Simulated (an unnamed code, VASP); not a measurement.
# What r²SCAN cost for Pt3Tl

The system is a crystal of composition Pt3Tl. A relaxation of cell and atoms at the r²SCAN level (4 atoms, 10×10×10 k mesh) needed 97 s in the unnamed code, on 1 thread of an Arm Neoverse V2.

Starting cell: 4 atoms, space group Pm-3m, edges of 4.029 Å, angles of 90°, 16.35 Å³ per atom. Relaxation of cell and atoms, run with the unnamed code. Settings: plane waves to 500 eV with PAW; a 10×10×10 k mesh; no spin polarisation. r²SCAN took 97 s on 1 thread of an Arm Neoverse V2. Result: relaxed volume 16.77 Å³/atom, no gap.

Starting cell: 4 atoms, space group Pm-3m, edges of 4.037 Å, angles of 90°, 16.45 Å³ per atom. Relaxation of cell and atoms, run with VASP 6.6.1. Settings: plane waves to 500 eV with PAW (Pt, Tl_d); a 10×10×10 k mesh; no spin polarisation; PBEsol. Result: relaxed volume 16.43 Å³/atom, no gap.

The r²SCAN run was launched with `dft run input.yaml --threads 1 --pin off --max-ram 2560MiB --backend cpu --events-out ev --progress --plain --runs-dir out`.

Times are wall-clock times, each measured once on a shared host, where other jobs can slow it. The unnamed code was a development build of December 2026, and later builds may differ in speed. The results hold for the settings shown, and need not be converged.
